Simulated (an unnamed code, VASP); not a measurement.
# How long does HSE06 take for In2GaAs3?

The system is a crystal of composition In2GaAs3. A run at the HSE06 level (6 atoms, 6×6×2 k mesh) finished in 3.8 h in VASP, with 1 MPI rank on an AMD EPYC (Zen 5).

Cell: 6 atoms, space group P3m1, edges of 4.220, 4.220 and 10.347 Å, angles of 90°, 90° and 120°, 26.60 Å³ per atom. Single points with forces and stress, computed with VASP 6.6.1. Settings: no spin polarisation. Each run used 1 MPI rank on an AMD EPYC (Zen 5).

| Method | Basis | k mesh | Gap (eV) | Pressure (GPa) | Largest force (eV/Å) | Wall time | Notes |
| --- | --- | --- | --- | --- | --- | --- | --- |
| PBE | PAW (As, Ga_d, In_d), 500 eV | 12×12×4 | none | 2.3 | 0.060 | 4.0 min | also fields on a grid |
| r²SCAN | PAW (As, Ga_d, In_d), 550 eV | 6×6×2 | 0.05 | 0.0 | 0.007 | 4.1 min |  |
| HSE06 | PAW (As, Ga_d, In_d), 400 eV | 6×6×2 | 0.33 | −0.2 | 0.060 | 3.8 h | also fields on a grid |

No ratio to PBE is drawn for r²SCAN or HSE06, since the runs differ in settings. The times of r²SCAN and HSE06 include a first step with PBE, which took 48 s and 50 s.

Starting cell: 6 atoms, space group P3m1, edges of 4.276, 4.276 and 10.487 Å, angles of 90°, 90° and 120°, 27.67 Å³ per atom. Relaxation of cell and atoms, computed with the unnamed code. Settings: plane waves to 500 eV with PAW; a 6×6×2 k mesh; no spin polarisation; r²SCAN. Result: relaxed volume 26.60 Å³/atom, gap 0.06 eV.

Each step of the HSE06 run was launched with `mpirun -np 1 vasp_std > vasp.out`.

Times are wall-clock times, each measured once on a host shared with other jobs, which makes it rough. The unnamed code was a development build of December 2026. Gaps are read on the k mesh, which can miss the band edges. The results hold for the settings shown, and need not be converged.
